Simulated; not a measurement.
# What PBE and r²SCAN cost for Na3AlO3

The system is a periodic cell of composition Na3AlO3. A run at the r²SCAN level (14 atoms, 6×6×4 k mesh) needed 4.3 min, on 1 thread of an Intel Xeon 6975P-C (Granite Rapids). Every run below took under five minutes.

Cell: 14 atoms, space group P-1, edges of 5.592, 5.838 and 6.612 Å, angles of 78.7°, 87.3° and 68.1°, 14.02 Å³ per atom. Single points with forces and stress, run with an electronic-structure code. Settings: no spin polarisation. Hardware for each run: 1 thread of an Intel Xeon 6975P-C (Granite Rapids).
- PBE (plane waves to 420 eV with PAW; 4×4×2 mesh): 8.5 s; gap 2.37 eV, pressure 0.0 GPa, largest force 0.008 eV/Å
- r²SCAN (plane waves to 500 eV with PAW; 6×6×4 mesh; also bands on a path, DOS and populations): 4.3 min; gap 2.88 eV, pressure −3.0 GPa, largest force 0.322 eV/Å

No cost ratio is given, since the runs differ in settings.

The r²SCAN run was launched with `dft run input.yaml --threads 1 --pin off --max-ram 2560MiB --backend cpu --events-out ev --progress --plain --runs-dir out`.

Times are wall-clock times, each measured once on a host shared with other jobs, which makes it rough. The program was a development build of December 2026, and later builds may differ in speed. Gaps are read on the k mesh, which can miss the band edges. Results belong to these settings; their convergence is not shown here.
